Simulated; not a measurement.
What PBE and CCSD(T) cost for Si2H5S

Si2H5S has 8 atoms, and is taken here with a charge of −1 and with spin multiplicity 1. A run at the CCSD(T)/def2-TZVPPD level (232 basis functions) took 26 s, on 2 threads of an Intel Xeon 6975P-C (Granite Rapids). Every run below took under a minute.

Neighbour distances: Si–S 2.09 to 2.30 Å, Si–H 1.49 to 1.53 Å. Single points, computed with an electronic-structure code. Settings: def2-TZVPPD (232 functions). Hardware for each run: 2 threads of an Intel Xeon 6975P-C (Granite Rapids).

Method     Energy (hartree)  Correlation energy (hartree)  HOMO–LUMO gap (eV)  Wall time  Notes
PBE-D4     −979.80600        –                             –                   1.7 s
r²SCAN-D4  −980.19530        –                             –                   3.1 s
B3LYP-D4   −980.35743        –                             –                   2.8 s
PBE0-D4    −979.89678        –                             4.24                2.4 s
ωB97M-V    −980.19871        –                             –                   7.0 s
CCSD(T)    −978.90595        −0.52762                      –                   26 s       15 frozen orbitals

At the same numerical settings on the same kind of machine, r²SCAN-D4 took about 1.9 times as long as PBE-D4, ωB97M-V about 4.1 times and CCSD(T) about 15 times.

The CCSD(T) run was launched with:
    dft run in.yaml --threads 2 --pin off --events-out ev --progress --plain --max-ram 4352MiB

Each time is the wall time of a single run on a shared host, where other jobs can slow it. The times of the program are those of a development build of December 2026. Unless noted, its times include a search for a lower state from other starts. The results hold for the settings shown, and need not be converged.
